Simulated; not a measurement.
# The cost of calculations on C6H21In3O3

C6H21In3O3 has 33 atoms, and is taken here as neutral and with spin multiplicity 1. A run at the MP2/def2-SVP level (309 basis functions) took 26 s, on 4 threads of an Arm Neoverse V2, building on an earlier run. Every run below took under a minute.

Neighbour distances: In–O 2.17 Å, In–C 2.15 to 2.16 Å, O–H 0.96 Å, C–H 1.10 Å. Single points, run with an electronic-structure code. Settings: def2-SVP (309 functions); no search from other starts; core potential; started from an earlier run. Each run used 4 threads of an Arm Neoverse V2.
- PBE-D4: 9.5 s; energy −1036.55500 hartree, HOMO–LUMO gap 5.11 eV
- r²SCAN-D4 (also forces): 23 s; energy −1037.08187 hartree, HOMO–LUMO gap 5.72 eV, dipole 2.13 D
- PBE0-D4: 21 s; energy −1036.61452 hartree, HOMO–LUMO gap 7.17 eV
- MP2 (21 frozen orbitals): 26 s; energy −1033.17790 hartree, correlation energy −1.75891 hartree

No ratio to PBE-D4 is drawn for r²SCAN-D4, PBE0-D4 or MP2, because of different settings or a start from an earlier run.

The MP2 run was launched with `dft run in.yaml --threads 4 --pin off --events-out ev --progress --plain --max-ram 6963MiB`.

Each time is the wall time of a single run on a host shared with other jobs, which makes it rough. The times of the program are those of a development build of December 2026. The results hold for the settings shown, and need not be converged.
